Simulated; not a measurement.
# How long does r²SCAN take for CH2MgOSi?

CH2MgOSi has 6 atoms, and is taken here as neutral and with spin multiplicity 1. A run at the r²SCAN-D4/def2-SVP level (74 basis functions) finished in 1.4 s, on 2 threads of an Arm Neoverse V1. Every run below took under ten seconds.

Neighbour distances include: Mg–Si 2.52 Å, Si–C 1.94 Å, Mg–O 1.83 Å, Mg–C 2.57 Å. Single points, run with an electronic-structure code. Each run used 2 threads of an Arm Neoverse V1.
- r²SCAN-D4 (def2-SVP, 74 functions; no search from other starts): 1.4 s; energy −603.65010 hartree
- HF (STO-3G, 30 functions): 0.12 s; energy −594.99128 hartree

No cost ratio is given, since the runs differ in settings.

The r²SCAN-D4/def2-SVP run was launched with `dft run input.yaml --threads 2 --pin off --max-ram 4350MiB --events-out events.jsonl --progress --plain --runs-dir runs`.

Times are wall-clock times, each measured once on a host shared with other jobs, which makes it rough. The times of the program are those of a development build of December 2026. Unless noted, its times include a search for a lower state from other starts. The results hold for the settings shown, and need not be converged.
